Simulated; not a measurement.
Cs3H3: results and run times by method

Cs3H3 has 6 atoms, and is taken here as neutral and with spin multiplicity 3, which need not be its ground state. A run at the PBE0-D4/def2-TZVP level (105 basis functions) needed 6.5 s, on 4 threads of an Arm Neoverse N1. Every run below took under a minute.

Neighbour distances: Cs–Cs 5.33 to 5.80 Å, Cs–H 2.62 to 3.28 Å, H–H 0.75 Å. Single points, computed with an electronic-structure code. Settings: def2-TZVP (105 functions); unrestricted; no search from other starts; core potential. Each one ran with 4 threads of an Arm Neoverse N1.

Method     Energy (hartree)  Wall time  Notes
PBE-D4     −62.20530         4.9 s      started from an earlier run
r²SCAN-D4  −62.21107         11 s       started from an earlier run
PBE0-D4    −62.18319         6.5 s

No ratio to PBE-D4 is drawn for r²SCAN-D4 or PBE0-D4, because of different settings or a start from an earlier run.

The PBE0-D4 run was launched with:
    dft run in.yaml --threads 4 --pin off --events-out ev --progress --plain --max-ram 3916MiB

Times are wall-clock times, each measured once on a shared host, where other jobs can slow it. The times of the program are those of a development build of December 2026. Results belong to these settings; their convergence is not shown here.
